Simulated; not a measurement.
What HF and r²SCAN cost for Si2H2O2

Si2H2O2 (SMILES O=[SiH2].[O+]#[Si-]) has 6 atoms, and is taken here as neutral and with spin multiplicity 1. A run at the r²SCAN-D4/def2-SVP level (74 basis functions) needed 0.99 s, on 1 thread of an Intel Xeon 6975P-C (Granite Rapids).

Neighbour distances: Si–O 1.51 Å, Si–H 1.46 Å. No bond of normal length joins SiO and SiH2O, which come within 2.71 Å. Single points, run with an electronic-structure code. Each one ran with 1 thread of an Intel Xeon 6975P-C (Granite Rapids).

Method     Basis                    Energy (hartree)  HOMO–LUMO gap (eV)  Wall time  Notes
r²SCAN-D4  def2-SVP (74 functions)  −730.18506        3.31                0.99 s     no search from other starts
HF         STO-3G (30 functions)    −719.91450        –                   0.16 s

No ratio is drawn from the two times, since the runs differ in settings.

The r²SCAN-D4/def2-SVP run was launched with:
    dft run input.yaml --threads 1 --pin off --max-ram 2610MiB --events-out events.jsonl --progress --plain --runs-dir runs

Each time is the wall time of a single run on a shared host, where other jobs can slow it. The program was a development build of December 2026, and later builds may differ in speed. Unless noted, its times include a search for a lower state from other starts. The results hold for the settings shown, and need not be converged.
